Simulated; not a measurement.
# C4H5B at 2 levels of theory: results, times and hardware

C4H5B has 10 atoms, and is taken here as neutral and with spin multiplicity 1. A run at the r²SCAN-D4/def2-SVP level (95 basis functions) finished in 2.5 s, on 2 threads of an Intel Xeon at 2.5 GHz (Skylake/Cascade Lake). Every run below took under ten seconds.

Neighbour distances: C–C 1.32 to 1.46 Å, B–C 1.52 to 1.96 Å, C–H 1.08 Å, B–H 1.16 Å. Single points, computed with an electronic-structure code. Each one ran with 2 threads of an Intel Xeon at 2.5 GHz (Skylake/Cascade Lake).
- r²SCAN-D4 (def2-SVP, 95 functions; no search from other starts): 2.5 s; energy −179.94215 hartree
- HF (STO-3G, 30 functions): 0.37 s; energy −176.77869 hartree

No cost ratio is given, since the runs differ in settings.

The r²SCAN-D4/def2-SVP run was launched with `dft run input.yaml --threads 2 --pin off --max-ram 4350MiB --events-out events.jsonl --progress --plain --runs-dir runs`.

Times are wall-clock times, each measured once on a host shared with other jobs, which makes it rough. The times of the program are those of a development build of December 2026. Unless noted, its times include a search for a lower state from other starts. The results hold for the settings shown, and need not be converged.
